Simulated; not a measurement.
# How long does CCSD(T) take for CH5InO?

CH5InO (SMILES [CH3][InH][OH]) has 8 atoms, and is taken here as neutral and with spin multiplicity 1. A run at the CCSD(T)/def2-TZVPP level (182 basis functions) needed 54 s, on 2 threads of an Arm Neoverse V2. Every run below took under a minute.

Neighbour distances include: In–O 2.00 Å, In–C 2.13 Å, In–H 1.72 Å, O–H 0.96 Å. Single points, computed with an electronic-structure code. Settings: def2-TZVPP (182 functions); core potential. Hardware for each run: 2 threads of an Arm Neoverse V2.

| Method | Energy (hartree) | Correlation energy (hartree) | HOMO–LUMO gap (eV) | Wall time | Notes |
| --- | --- | --- | --- | --- | --- |
| PBE-D4 | −306.39066 | – | – | 1.6 s |  |
| r²SCAN-D4 | −306.53456 | – | – | 3.0 s |  |
| B3LYP-D4 | −306.60757 | – | – | 1.9 s |  |
| PBE0-D4 | −306.39536 | – | 6.79 | 2.1 s |  |
| ωB97M-V | −306.41876 | – | – | 7.5 s |  |
| CCSD(T) | −305.66259 | −0.76309 | – | 54 s | 6 frozen orbitals |

On like hardware and at like settings, r²SCAN-D4 took about 1.9 times as long as PBE-D4, ωB97M-V about 4.7 times and CCSD(T) about 34 times.

The CCSD(T) run was launched with `dft run in.yaml --threads 2 --pin off --events-out ev --progress --plain --max-ram 4352MiB`.

Times are wall-clock times, each measured once on a host shared with other jobs, which makes it rough. The times of the program are those of a development build of December 2026. Unless noted, its times include a search for a lower state from other starts. Results belong to these settings; their convergence is not shown here.
